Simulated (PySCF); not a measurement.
# How long does PBE0 take for C4H8GeO3S?

C4H8GeO3S (SMILES CO[C]1([GeH3])COC(=S)O1) has 17 atoms, and is taken here as neutral and with spin multiplicity 1. A run at the PBE0/def2-SVP level (188 basis functions) took 17 s in PySCF, on 1 thread of an Arm Neoverse V1. Every run below took under a minute.

Neighbour distances include: Ge–C 2.01 Å, C–S 1.61 Å, C–O 1.33 to 1.44 Å, C–C 1.53 Å. Single point, run with PySCF 2.14.0 (with in-house routines). Settings: def2-SVP (188 functions); density fitting; continuum solvent, methanol. PBE0 took 17 s on 1 thread of an Arm Neoverse V1. Result: energy −2856.58551 hartree, HOMO–LUMO gap 6.03 eV, dipole 6.99 D.

The geometry is the same as above. NMR calculation, run with PySCF 2.14.0 (with in-house routines). Settings: pcSseg-1 (224 functions); density fitting; continuum solvent, methanol. KT3 took 34 s on 1 thread of an Arm Neoverse V1. Result: mean C shielding 75.8 ppm, mean H shielding 27.66 ppm, HOMO–LUMO gap 4.00 eV.

Times are wall-clock times, each measured once on a shared host, where other jobs can slow it. The results hold for the settings shown, and need not be converged.
